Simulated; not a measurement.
What LDA and CCSD(T) cost for C2H3F2GaO

C2H3F2GaO has 9 atoms, and is taken here as neutral and with spin multiplicity 1. A run at the CCSD(T)/def2-TZVPP level (245 basis functions) needed 5.1 min, on 4 threads of an Arm Neoverse V1. Every run below took under ten minutes.

Neighbour distances include: Ga–O 1.85 Å, Ga–C 1.96 to 2.35 Å, C–F 1.36 Å, C–O 1.36 Å. Single points, run with an electronic-structure code. Each one ran with 4 threads of an Arm Neoverse V1.

Method      Basis                       Energy (hartree)  Correlation energy (hartree)  HOMO–LUMO gap (eV)  Dipole (D)  Wall time  Notes
LDA         def2-TZVPP (245 functions)  −2272.42326       –                             4.45                –           1.4 s
revPBE-D4   def2-TZVPP (245 functions)  −2277.71217       –                             4.55                –           2.2 s
B97M-V      def2-TZVPP (245 functions)  −2277.48701       –                             4.94                –           10 s
r²SCAN-D4   def2-TZVPP (245 functions)  −2277.77969       –                             5.08                4.53        5.5 s      also forces
HSE06-D4    def2-TZVPP (245 functions)  −2277.32416       –                             5.90                –           3.9 s
PBE0-D4     def2-TZVPP (245 functions)  −2277.34038       –                             6.67                –           3.5 s
r²SCAN0-D4  def2-TZVPP (245 functions)  −2277.70426       –                             7.04                –           5.5 s
B2PLYP      def2-TZVPP (245 functions)  −2277.36064       –                             –                   –           6.5 s      14 frozen orbitals
MP2         def2-TZVPD (275 functions)  −2276.16382       −1.53194                      –                   –           7.5 s      no frozen orbitals
RPA@PBE     def2-TZVPP (245 functions)  −2276.48403       −1.94795                      –                   –           8.0 s      14 frozen orbitals
CCSD(T)     def2-TZVPP (245 functions)  −2275.96705       −1.33620                      –                   –           5.1 min    14 frozen orbitals

With matching settings and hardware, B2PLYP/def2-TZVPP took about 4.8 times as long as LDA/def2-TZVPP, RPA@PBE/def2-TZVPP about 5.9 times and CCSD(T)/def2-TZVPP about 220 times. No ratio to LDA/def2-TZVPP is drawn for r²SCAN-D4/def2-TZVPP or MP2/def2-TZVPD, since the runs differ in settings.

The CCSD(T)/def2-TZVPP run was launched with:
    dft run in.yaml --threads 4 --pin off --events-out ev --progress --plain --max-ram 10444MiB

Each time is the wall time of a single run on a shared host, where other jobs can slow it. The times of the program are those of a development build of December 2026. Unless noted, its times include a search for a lower state from other starts. The results hold for the settings shown, and need not be converged.
